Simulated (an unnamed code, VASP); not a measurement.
What r²SCAN cost for PbSi16C15

The system is a supercell of composition PbSi16C15 with a charge of −2 per cell. A run at the r²SCAN level (32 atoms, 4×4×2 k mesh) took 1.7 min in the unnamed code, on 1 thread of an Arm Neoverse V1.

Starting cell: 32 atoms, edges of 6.152, 6.152 and 10.096 Å, angles of 90°, 90° and 120°, 10.34 Å³ per atom. Relaxation of the atoms, computed with VASP 6.6.1. Settings: plane waves to 520 eV with PAW (C, Pb_d, Si); a 4×4×2 k mesh; no spin polarisation; PBE. Result: no gap.

Cell: 32 atoms, edges of 6.152, 6.152 and 10.096 Å, angles of 90°, 90° and 120°, 10.34 Å³ per atom. Its atoms' positions may differ from those above. Single point with forces, stress, populations and field gradients, run with the unnamed code. Settings: plane waves to 500 eV with PAW; a 4×4×2 k mesh; no spin polarisation. r²SCAN took 1.7 min on 1 thread of an Arm Neoverse V1. Result: no gap, largest force 0.515 eV/Å.

The forces show that the atoms are well away from equilibrium.

The r²SCAN run was launched with:
    dft run input.yaml --threads 1 --pin off --max-ram 3072MiB --backend cpu --events-out ev --progress --plain --runs-dir out

Times are wall-clock times, each measured once on a shared host, where other jobs can slow it. The times of the unnamed code are those of a development build of December 2026. Results belong to these settings; their convergence is not shown here.
